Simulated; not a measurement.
Timings for As4S: PBE, CCSD(T) and more

As4S has 5 atoms, and is taken here as neutral and with spin multiplicity 1. A run at the CCSD(T)/def2-SVP level (146 basis functions) needed 42 s, on 4 threads of an Arm Neoverse V2, building on an earlier run. Every run below took under a minute.

Neighbour distances: As–As 2.22 to 2.63 Å, As–S 2.25 to 2.68 Å. Single points, run with an electronic-structure code. Settings: no search from other starts; started from an earlier run. Each run used 4 threads of an Arm Neoverse V2.

Method     Basis                      Energy (hartree)  Correlation energy (hartree)  HOMO–LUMO gap (eV)  Dipole (D)  Wall time  Notes
LDA        def2-TZVP (229 functions)  −9327.31505       –                             1.42                –           2.3 s
PBE-D4     def2-TZVP (229 functions)  −9340.30410       –                             1.43                0.70        4.8 s      also forces
r²SCAN-D4  def2-TZVP (229 functions)  −9341.72100       –                             1.57                –           11 s
PBE0-D4    def2-TZVP (229 functions)  −9340.56213       –                             2.78                –           11 s
PBE-QIDH   def2-TZVP (229 functions)  −9339.16358       –                             –                   –           15 s       41 frozen orbitals
CCSD(T)    def2-SVP (146 functions)   −9334.19744       −1.10556                      –                   –           42 s       41 frozen orbitals

No ratio to PBE-D4/def2-TZVP is drawn for the higher levels, since the runs differ in settings.

The CCSD(T)/def2-SVP run was launched with:
    dft run in.yaml --threads 4 --pin off --events-out ev --progress --plain --max-ram 4787MiB

Times are wall-clock times, each measured once on a shared host, where other jobs can slow it. The program was a development build of December 2026, and later builds may differ in speed. The results hold for the settings shown, and need not be converged.
